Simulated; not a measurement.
# The cost of calculations on La3Hf2O3

The system is a crystal of composition La3Hf2O3. A run at the r²SCAN level (8 atoms, 6×6×6 k mesh) needed 2.0 min, on 1 thread of an Arm Neoverse V2.

Cell: 8 atoms, space group R3m, edges of 5.705 Å, angles of 81.1°, 22.45 Å³ per atom. Single points with forces and stress, computed with an electronic-structure code. Settings: a 6×6×6 k mesh; no spin polarisation. Hardware for each run: 1 thread of an Arm Neoverse V2.

| Method | Basis | Gap (eV) | Pressure (GPa) | Largest force (eV/Å) | Wall time | Notes |
| --- | --- | --- | --- | --- | --- | --- |
| PBE | PAW, 420 eV | none | 0.0 | 0.006 | 5.5 min | also bands on a path, DOS, Bader charges, populations and fields on a grid |
| r²SCAN | PAW, 500 eV | none | −0.9 | 0.240 | 2.0 min |  |

No ratio is drawn from the two times, since the runs differ in settings.

The r²SCAN run was launched with `dft run input.yaml --threads 1 --pin off --max-ram 2560MiB --backend cpu --events-out ev --progress --plain --runs-dir out`.

Each time is the wall time of a single run on a host shared with other jobs, which makes it rough. The program was a development build of December 2026, and later builds may differ in speed. Results belong to these settings; their convergence is not shown here.
